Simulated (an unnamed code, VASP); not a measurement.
# Zn6Ga6N6O6 at 2 levels of theory: results, times and hardware

The system is an interface cell of composition Zn6Ga6N6O6. A run at the HSE06 level (24 atoms, 3×4×1 k mesh) took 15 s in the unnamed code, on one NVIDIA GB300 GPU and 8 threads of an Arm Neoverse V2.

Cell: 24 atoms, edges of 5.262, 3.230 and 16.551 Å, angles of 90°. Single point with forces, populations and analysis of states, run with the unnamed code. Settings: plane waves to 420 eV with PAW; a 3×4×1 k mesh; no spin polarisation. HSE06 took 15 s on one NVIDIA GB300 GPU and 8 threads of an Arm Neoverse V2. Result: gap 2.28 eV, largest force 0.165 eV/Å.

The cell is the same as above. Single point with forces and stress, run with VASP 6.6.1. Settings: plane waves to 520 eV with PAW (Ga_d, N, O, Zn); a 4×6×1 k mesh; no spin polarisation. PBEsol result: gap 0.97 eV, largest force 0.055 eV/Å.

The HSE06 run was launched with `dft run in.yaml --threads 8 --pin off --max-ram 118750MiB --runs-dir r --events-out ev --progress --plain --backend cuda --devices 0,`.

Each time is the wall time of a single run on a shared host, where other jobs can slow it. Other jobs may have used the GPU too. The times of the unnamed code are those of a development build of December 2026. Gaps lie between the cell's highest filled and lowest empty level on the k mesh. Results belong to these settings; their convergence is not shown here.
